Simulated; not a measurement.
# How long does r²SCAN take for IrRhO3?

The system is a crystal of composition IrRhO3. A run at the r²SCAN level (10 atoms, 12×12×4 k mesh) took 61 s, on 1 thread of an Intel Xeon Platinum 8259CL (Cascade Lake).

Cell: 10 atoms, space group P6_3/mmc, edges of 3.374, 3.374 and 11.813 Å, angles of 90°, 90° and 120°, 11.64 Å³ per atom. Single points with forces and stress, computed with an electronic-structure code. Settings: no spin polarisation. Each run used 1 thread of an Intel Xeon Platinum 8259CL (Cascade Lake).

| Method | Basis | k mesh | Gap (eV) | Pressure (GPa) | Wall time |
| --- | --- | --- | --- | --- | --- |
| PBE | PAW, 420 eV | 6×6×2 | none | 0.2 | 7.0 s |
| r²SCAN | PAW, 500 eV | 12×12×4 | none | −6.0 | 61 s |

No cost ratio is given, since the runs differ in settings.

The r²SCAN run was launched with `dft run input.yaml --threads 1 --pin off --max-ram 2560MiB --backend cpu --events-out ev --progress --plain --runs-dir out`.

Each time is the wall time of a single run on a host shared with other jobs, which makes it rough. The times of the program are those of a development build of December 2026. Results belong to these settings; their convergence is not shown here.
